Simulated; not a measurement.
C2H7SZn: results and run times by method

C2H7SZn has 11 atoms, and is taken here with a charge of +1 and with spin multiplicity 1. A run at the r²SCAN-D4/def2-SVP level (112 basis functions) needed 2.4 s, on 2 threads of an Intel Xeon at 2.7 GHz. Every run below took under ten seconds.

Neighbour distances include: C–S 1.64 Å, C–C 1.45 Å, Zn–H 1.48 to 1.58 Å, S–H 1.43 Å. No bond of normal length joins C2H5S and ZnH2, which come within 1.60 Å. Single points, computed with an electronic-structure code. Each one ran with 2 threads of an Intel Xeon at 2.7 GHz.

Method     Basis                     Energy (hartree)  Wall time  Notes
r²SCAN-D4  def2-SVP (112 functions)  −2257.14168       2.4 s      no search from other starts
HF         STO-3G (44 functions)     −2228.94563       1.9 s

No ratio is drawn from the two times, since the runs differ in settings.

The r²SCAN-D4/def2-SVP run was launched with:
    dft run input.yaml --threads 2 --pin off --max-ram 4350MiB --events-out events.jsonl --progress --plain --runs-dir runs

Each time is the wall time of a single run on a host shared with other jobs, which makes it rough. The program was a development build of December 2026, and later builds may differ in speed. Unless noted, its times include a search for a lower state from other starts. The results hold for the settings shown, and need not be converged.
